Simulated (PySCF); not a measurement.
# How long does PBE0 take for C4H3BrO3?

C4H3BrO3 (SMILES O=CC(=CBr)C(=O)O) has 11 atoms, and is taken here as neutral and with spin multiplicity 1. An NMR calculation at the PBE0/def2-SVPD level (214 basis functions) needed 45 s in PySCF, on 1 thread of an Arm Neoverse N1. Every run below took under a minute.

Neighbour distances include: C–Br 1.87 Å, C–O 1.20 to 1.34 Å, C–C 1.34 to 1.50 Å, O–H 0.97 Å. NMR calculation, run with PySCF 2.14.0 (with in-house routines). Settings: def2-SVPD (214 functions); density fitting. PBE0 took 45 s on 1 thread of an Arm Neoverse N1. Result: mean C shielding 38.6 ppm, mean H shielding 23.58 ppm, HOMO–LUMO gap 4.74 eV.

Another geometry was used too. Neighbour distances include: C–Br 1.85 Å, C–O 1.20 to 1.34 Å, C–C 1.35 to 1.49 Å, O–H 0.97 Å. NMR calculation, run with PySCF 2.14.0 (with in-house routines). Settings: pcSseg-1 (175 functions); density fitting; continuum solvent, dimethylsulfoxide. BHandHLYP took 25 s on 1 thread of an Arm Neoverse V2. Result: mean C shielding 14.9 ppm, mean H shielding 22.88 ppm, HOMO–LUMO gap 7.47 eV.

Times are wall-clock times, each measured once on a shared host, where other jobs can slow it. The results hold for the settings shown, and need not be converged.
